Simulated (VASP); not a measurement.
# Zn6O at 2 levels of theory: results, times and hardware

The system is a crystal of composition Zn6O. A run at the r²SCAN level (7 atoms, 8×8×8 k mesh) finished in 20 min in VASP, with 1 MPI rank on an Intel Xeon.

Cell: 7 atoms, space group I4/mmm, edges of 5.481 Å, angles of 101.8°, 101.8° and 126.3°, 16.90 Å³ per atom. Single points with forces and stress, run with VASP 6.6.1. Settings: an 8×8×8 k mesh; no spin polarisation.

| Method | Basis | Gap (eV) | Pressure (GPa) | Largest force (eV/Å) | Wall time | Hardware | Notes |
| --- | --- | --- | --- | --- | --- | --- | --- |
| PBE | PAW (O, Zn), 520 eV | none | 0.4 | 0.055 | 3.2 min | 1 MPI rank, Intel Xeon 6975P-C (Granite Rapids) | also fields on a grid |
| r²SCAN | PAW (O, Zn), 660 eV | none | −3.4 | 0.189 | 20 min | 1 MPI rank, Intel Xeon |  |

No cost ratio is given, since the runs differ in hardware and settings. The time of r²SCAN includes a first step with PBE, which took 6.8 min.

Each step of the r²SCAN run was launched with `mpirun -np 1 vasp_std > vasp.out`.

Each time is the wall time of a single run on a shared host, where other jobs can slow it. Results belong to these settings; their convergence is not shown here.
